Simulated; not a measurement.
# The cost of calculations on BSi2H6Cl

BSi2H6Cl has 10 atoms, and is taken here as neutral and with spin multiplicity 1. A run at the r²SCAN-D4/def2-SVP level (98 basis functions) took 1.8 s, on 2 threads of an Intel Xeon Platinum 8259CL (Cascade Lake). Every run below took under ten seconds.

Neighbour distances include: Si–Cl 2.31 Å, Si–Si 2.32 Å, B–Cl 1.96 Å, B–Si 1.95 Å. Single points, run with an electronic-structure code. Each one ran with 2 threads of an Intel Xeon Platinum 8259CL (Cascade Lake).
- r²SCAN-D4 (def2-SVP, 98 functions; no search from other starts): 1.8 s; energy −1067.18232 hartree, HOMO–LUMO gap 4.30 eV
- HF (STO-3G, 38 functions): 0.30 s; energy −1053.67697 hartree

No cost ratio is given, since the runs differ in settings.

The r²SCAN-D4/def2-SVP run was launched with `dft run input.yaml --threads 2 --pin off --max-ram 4350MiB --events-out events.jsonl --progress --plain --runs-dir runs`.

Times are wall-clock times, each measured once on a shared host, where other jobs can slow it. The times of the program are those of a development build of December 2026. Unless noted, its times include a search for a lower state from other starts. Results belong to these settings; their convergence is not shown here.
